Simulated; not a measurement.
# Timings for Li7Ba8F24: PBEsol and HSE06

The system is a supercell of composition Li7Ba8F24 with a charge of −1 per cell. A run at the HSE06 level (39 atoms, 1×1×1 shifted k mesh) took 5.9 s, on one NVIDIA GB200 GPU and 8 threads of an Arm Neoverse V2. Every run below took under ten seconds.

Cell: 39 atoms, edges of 7.917 Å, angles of 90°, 12.72 Å³ per atom. Single point with forces, populations and analysis of states, run with an electronic-structure code. Settings: plane waves to 420 eV with PAW; a 1×1×1 shifted k mesh; no spin polarisation; symmetry off. HSE06 took 5.9 s on one NVIDIA GB200 GPU and 8 threads of an Arm Neoverse V2. Result: gap 9.33 eV, largest force 0.067 eV/Å.

Starting cell: 39 atoms, edges of 7.917 Å, angles of 90°, 12.72 Å³ per atom. Its atoms' positions may differ from those above. Relaxation of the atoms, computed with an electronic-structure code. Further output: populations. Settings: plane waves to 420 eV with PAW; a 1×1×1 shifted k mesh; no spin polarisation; symmetry off. PBEsol took 2.7 s on one NVIDIA GB200 GPU and 8 threads of an Arm Neoverse V2. Result: gap 7.13 eV.

The HSE06 run was launched with `dft run in.yaml --threads 8 --pin off --max-ram 118750MiB --runs-dir r --events-out ev --progress --plain --backend cuda --devices 0, --max-vram 170GiB`.

Times are wall-clock times, each measured once on a shared host, where other jobs can slow it. Other jobs may have used the GPU too. The program was a development build of December 2026, and later builds may differ in speed. Gaps lie between the cell's highest filled and lowest empty level on the k mesh. The 1×1×1 mesh is coarse, and a denser one would cost more. Results belong to these settings; their convergence is not shown here.
